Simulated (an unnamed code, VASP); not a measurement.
# The cost of calculations on GeSi14C16

The system is a supercell of composition GeSi14C16 with a charge of −2 per cell. A run at the PBE0 level (31 atoms, 1×1×1 k mesh) took 3.9 min in VASP, with 1 MPI rank on an Intel Xeon Platinum 8481C (Sapphire Rapids).

Cell: 31 atoms, edges of 6.188, 6.188 and 10.129 Å, angles of 90°, 90° and 120°, 10.83 Å³ per atom. Single points with forces and stress, run with VASP 6.6.1. Settings: plane waves to 520 eV with PAW (C, Ge_d, Si); a 1×1×1 k mesh; no spin polarisation. Each run used 1 MPI rank on an Intel Xeon Platinum 8481C (Sapphire Rapids).

| Method | Largest force (eV/Å) | Wall time | Notes |
| --- | --- | --- | --- |
| PBE | 0.030 | 92 s |  |
| PBE0 | 0.319 | 3.9 min | PRECFOCK = Fast |

With matching settings and hardware, PBE0 took about 2.5 times as long as PBE. The time of PBE0 includes a first step with PBE, which took 70 s.

Cell: 31 atoms, edges of 6.188, 6.188 and 10.129 Å, angles of 90°, 90° and 120°, 10.83 Å³ per atom. Its atoms' positions may differ from those above. Single points with forces, computed with the unnamed code. Settings: no spin polarisation. Each one ran with 8 threads of an Arm Neoverse V2.

| Method | Basis | k mesh | Gap (eV) | Largest force (eV/Å) |
| --- | --- | --- | --- | --- |
| PBE | PAW (an earlier set), 420 eV | 2×2×2 shifted | 0.05 | 0.699 |
| r²SCAN | PAW (an earlier set), 500 eV | 1×1×1 shifted | 0.36 | 0.290 |

Each step of the PBE0 run was launched with `mpirun -np 1 vasp_gam > vasp.out`.

Each time is the wall time of a single run on a host shared with other jobs, which makes it rough. Gaps lie between the cell's highest filled and lowest empty level on the k mesh. The 1×1×1 mesh is coarse, and a denser one would cost more. The results hold for the settings shown, and need not be converged.
